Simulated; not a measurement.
# Timings for CH7BOSSi: B97M-V and BHLYP

CH7BOSSi has 12 atoms, and is taken here with a charge of −1 and with spin multiplicity 2. A run at the BHLYP-D4/cc-pVDZ level (113 basis functions) finished in 15 s, on 4 threads of an Arm Neoverse V1. Every run below took under five minutes.

Neighbour distances include: Si–O 1.64 Å, B–S 1.82 Å, B–O 1.36 Å, B–C 1.57 Å. Single points with forces, run with an electronic-structure code. Each one ran with 4 threads of an Arm Neoverse V1.
- B97M-V (x2c-TZVPPall, 275 functions; unrestricted): 1.9 min; energy −831.80810 hartree
- BHLYP-D4 (cc-pVDZ, 113 functions; restricted open-shell): 15 s; energy −830.04395 hartree

No cost ratio is given, since the runs differ in settings.

The BHLYP-D4/cc-pVDZ run was launched with `dft run in.yaml --threads 4 --pin off --events-out ev --progress --plain --max-ram 10444MiB`.

Times are wall-clock times, each measured once on a shared host, where other jobs can slow it. The program was a development build of December 2026, and later builds may differ in speed. Unless noted, its times include a search for a lower state from other starts. Results belong to these settings; their convergence is not shown here.
